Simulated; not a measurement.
The cost of calculations on SnSiNCl

SnSiNCl has 4 atoms, and is taken here as neutral and with spin multiplicity 3, which need not be its ground state. A run at the PBE0/def2-TZVPD level (182 basis functions) finished in 13 s, on 1 thread of an Intel Xeon 6975P-C (Granite Rapids). Every run below took under a minute.

Neighbour distances: Sn–Cl 2.43 Å, Sn–N 2.06 Å, Si–N 1.59 Å. Single point, run with an electronic-structure code. Settings: def2-TZVPD (182 functions); unrestricted; core potential. PBE0 took 13 s on 1 thread of an Intel Xeon 6975P-C (Granite Rapids). Result: energy −1018.42354 hartree.

Another geometry was used too. Neighbour distances: Sn–Cl 2.42 Å, Sn–N 2.02 Å, Si–N 1.61 Å. Single point, computed with an electronic-structure code. Settings: def2-SVP (76 functions); unrestricted; no search from other starts; core potential. r²SCAN-D4 took 2.9 s on 1 thread of an Intel Xeon 6975P-C (Granite Rapids). Result: energy −1018.42351 hartree.

The PBE0/def2-TZVPD run was launched with:
    dft run input.yaml --threads 1 --pin off --max-ram 2610MiB --events-out events.jsonl --progress --plain --runs-dir runs

Each time is the wall time of a single run on a host shared with other jobs, which makes it rough. The program was a development build of December 2026, and later builds may differ in speed. Unless noted, its times include a search for a lower state from other starts. The results hold for the settings shown, and need not be converged.
